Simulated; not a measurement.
# What PBE and PBE0 cost for GeSi9H16

GeSi9H16 has 26 atoms, and is taken here with a charge of +1 and with spin multiplicity 2. A run at the PBE0-D4/def2-SVP level (274 basis functions) needed 1.8 min, on 4 threads of an Arm Neoverse V1. Every run below took under ten minutes.

Neighbour distances: Ge–Si 2.39 Å, Si–Si 2.35 Å, Ge–H 1.54 Å, Si–H 1.50 Å. Single points, run with an electronic-structure code. Settings: no search from other starts. Each one ran with 4 threads of an Arm Neoverse V1.

| Method | Basis | Energy (hartree) | Wall time | Notes |
| --- | --- | --- | --- | --- |
| PBE-D4 | def2-SVP (274 functions) | −4689.12005 | 59 s | unrestricted; started from an earlier run |
| PBE0-D4 | def2-SVP (274 functions) | −4689.43195 | 1.8 min | unrestricted |
| revPBE0-D3(BJ) | cc-pVDZ (269 functions) | −4713.24492 | 2.4 min | restricted open-shell; density fitting; scalar-relativistic; also forces |

No ratio to PBE-D4/def2-SVP is drawn for PBE0-D4/def2-SVP or revPBE0-D3(BJ)/cc-pVDZ, since the runs differ in settings.

The starting geometry is the same as above. Geometry optimisation, computed with an electronic-structure code. Settings: def2-SVP (274 functions); unrestricted; no search from other starts. r²SCAN-D4 took 9.3 min on 4 threads of an Arm Neoverse V1. Result: energy −4690.54741 hartree.

The PBE0-D4/def2-SVP run was launched with `dft run in.yaml --threads 4 --pin off --events-out ev --progress --plain --max-ram 6963MiB`.

Each time is the wall time of a single run on a host shared with other jobs, which makes it rough. The times of the program are those of a development build of December 2026. Results belong to these settings; their convergence is not shown here.
